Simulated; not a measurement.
# Timings for GaBN2H6S: LDA, CCSD(T) and more

GaBN2H6S (SMILES [NH2][GaH][B](N)S) has 11 atoms, and is taken here as neutral and with spin multiplicity 1. A run at the CCSD(T)/def2-TZVPP level (267 basis functions) took 5.3 min, on 4 threads of an Arm Neoverse V1.

Neighbour distances include: Ga–N 1.82 Å, Ga–B 2.09 Å, B–S 1.82 Å, B–N 1.40 Å. Single points, computed with an electronic-structure code. Each run used 4 threads of an Arm Neoverse V1.

| Method | Basis | Energy (hartree) | Correlation energy (hartree) | HOMO–LUMO gap (eV) | Dipole (D) | Wall time | Notes |
| --- | --- | --- | --- | --- | --- | --- | --- |
| LDA | def2-TZVPP (267 functions) | −2455.56976 | – | 3.90 | – | 1.6 s |  |
| BLYP-D4 | def2-TZVPP (267 functions) | −2461.20331 | – | 3.92 | – | 2.7 s |  |
| B97M-V | def2-TZVPP (267 functions) | −2460.69282 | – | 4.31 | – | 12 s |  |
| r²SCAN-D4 | def2-TZVPP (267 functions) | −2461.05667 | – | 4.35 | 0.73 | 7.0 s | also forces |
| HSE06-D4 | def2-TZVPP (267 functions) | −2460.60523 | – | 5.19 | – | 4.7 s |  |
| PBE0-D4 | def2-TZVPP (267 functions) | −2460.62142 | – | 5.95 | – | 4.4 s |  |
| r²SCAN0-D4 | def2-TZVPP (267 functions) | −2461.00948 | – | 6.19 | – | 7.0 s |  |
| B2PLYP | def2-TZVPP (267 functions) | −2460.56410 | – | – | – | 7.5 s | 17 frozen orbitals |
| MP2 | def2-QZVPP (510 functions) | −2459.30979 | −1.23984 | – | – | 33 s | 17 frozen orbitals |
| RPA@PBE | def2-TZVPP (267 functions) | −2459.45629 | −1.51868 | – | – | 9.5 s | 17 frozen orbitals |
| CCSD(T) | def2-TZVPP (267 functions) | −2459.02832 | −1.01661 | – | – | 5.3 min | 17 frozen orbitals |

At the same numerical settings on the same kind of machine, B2PLYP/def2-TZVPP took about 4.7 times as long as LDA/def2-TZVPP, RPA@PBE/def2-TZVPP about 5.9 times and CCSD(T)/def2-TZVPP about 200 times. No ratio to LDA/def2-TZVPP is drawn for r²SCAN-D4/def2-TZVPP or MP2/def2-QZVPP, since the runs differ in settings.

The CCSD(T)/def2-TZVPP run was launched with `dft run in.yaml --threads 4 --pin off --events-out ev --progress --plain --max-ram 10444MiB`.

Times are wall-clock times, each measured once on a host shared with other jobs, which makes it rough. The times of the program are those of a development build of December 2026. Unless noted, its times include a search for a lower state from other starts. Results belong to these settings; their convergence is not shown here.
